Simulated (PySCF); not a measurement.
# The cost of calculations on C6H9NO

C6H9NO (SMILES C=CC(=C)CC(N)=O) has 17 atoms, and is taken here as neutral and with spin multiplicity 1. A TDDFT calculation at the PBE0/def2-SVPD level (235 basis functions) needed 45 s in PySCF, on 1 thread of an Arm Neoverse V1. Every run below took under five minutes.

Neighbour distances include: C–O 1.21 Å, C–N 1.35 Å, C–C 1.33 to 1.53 Å, N–H 1.00 to 1.01 Å. TDDFT calculations with polarisability, computed with PySCF 2.14.0 (with in-house routines). Settings: density fitting. Each one ran with 1 thread of an Arm Neoverse V1.

| Method | Basis | Lowest singlet excitation (eV) | HOMO–LUMO gap (eV) | Wall time | Notes |
| --- | --- | --- | --- | --- | --- |
| B97-D | pcSseg-1 (181 functions) | 4.09 | 3.88 | 21 s | 3 singlets; continuum solvent, chloroform |
| PW91 | def2-SVPD (235 functions) | 3.75 | 3.62 | 61 s | 6 singlets and 5 triplets |
| PBE0 | def2-SVPD (235 functions) | 5.15 | 5.84 | 45 s | 6 singlets and 2 triplets |

No ratio to B97-D/pcSseg-1 is drawn for PBE0/def2-SVPD, since the runs differ in settings.

Times are wall-clock times, each measured once on a host shared with other jobs, which makes it rough. Results belong to these settings; their convergence is not shown here.
